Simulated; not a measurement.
# Timings for CHBFLi: PBE, CCSD(T) and more

CHBFLi has 5 atoms, and is taken here as neutral and with spin multiplicity 1. A run at the CCSD(T)/def2-TZVPP level (126 basis functions) needed 8.5 s, on 2 threads of an Intel Xeon Platinum 8259CL (Cascade Lake).

Neighbour distances include: C–F 1.44 Å, Li–F 1.89 Å, B–C 1.45 Å, Li–C 2.11 Å. Single points, run with an electronic-structure code. Settings: def2-TZVPP (126 functions). Each run used 2 threads of an Intel Xeon Platinum 8259CL (Cascade Lake).

| Method | Energy (hartree) | Correlation energy (hartree) | HOMO–LUMO gap (eV) | Wall time | Notes |
| --- | --- | --- | --- | --- | --- |
| PBE-D4 | −170.65650 | – | – | 1.1 s |  |
| r²SCAN-D4 | −170.77482 | – | – | 2.0 s |  |
| B3LYP-D4 | −170.88288 | – | – | 1.6 s |  |
| PBE0-D4 | −170.66404 | – | 3.73 | 1.4 s |  |
| ωB97M-V | −170.81034 | – | – | 4.4 s |  |
| CCSD(T) | −170.54567 | −0.58040 | – | 8.5 s | 3 frozen orbitals |

At the same numerical settings on the same kind of machine, r²SCAN-D4 took about 1.7 times as long as PBE-D4, ωB97M-V about 3.8 times and CCSD(T) about 7.4 times.

The CCSD(T) run was launched with `dft run in.yaml --threads 2 --pin off --events-out ev --progress --plain --max-ram 4352MiB`.

Times are wall-clock times, each measured once on a shared host, where other jobs can slow it. The program was a development build of December 2026, and later builds may differ in speed. Unless noted, its times include a search for a lower state from other starts. The results hold for the settings shown, and need not be converged.
